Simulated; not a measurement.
# What HF and r²SCAN cost for C2H10Si3

C2H10Si3 has 15 atoms, and is taken here as neutral and with spin multiplicity 1. A run at the r²SCAN-D4/def2-SVP level (132 basis functions) took 4.8 s, on 2 threads of an Arm Neoverse N1. Every run below took under ten seconds.

Neighbour distances: Si–Si 2.77 Å, Si–C 1.89 to 1.93 Å, Si–H 1.46 to 1.47 Å, C–H 1.09 Å. Single points, computed with an electronic-structure code. Each one ran with 2 threads of an Arm Neoverse N1.
- r²SCAN-D4 (def2-SVP, 132 functions; no search from other starts): 4.8 s; energy −950.24095 hartree
- HF (STO-3G, 47 functions): 0.42 s; energy −937.48017 hartree

No cost ratio is given, since the runs differ in settings.

The r²SCAN-D4/def2-SVP run was launched with `dft run input.yaml --threads 2 --pin off --max-ram 4350MiB --events-out events.jsonl --progress --plain --runs-dir runs`.

Each time is the wall time of a single run on a host shared with other jobs, which makes it rough. The times of the program are those of a development build of December 2026. Unless noted, its times include a search for a lower state from other starts. Results belong to these settings; their convergence is not shown here.
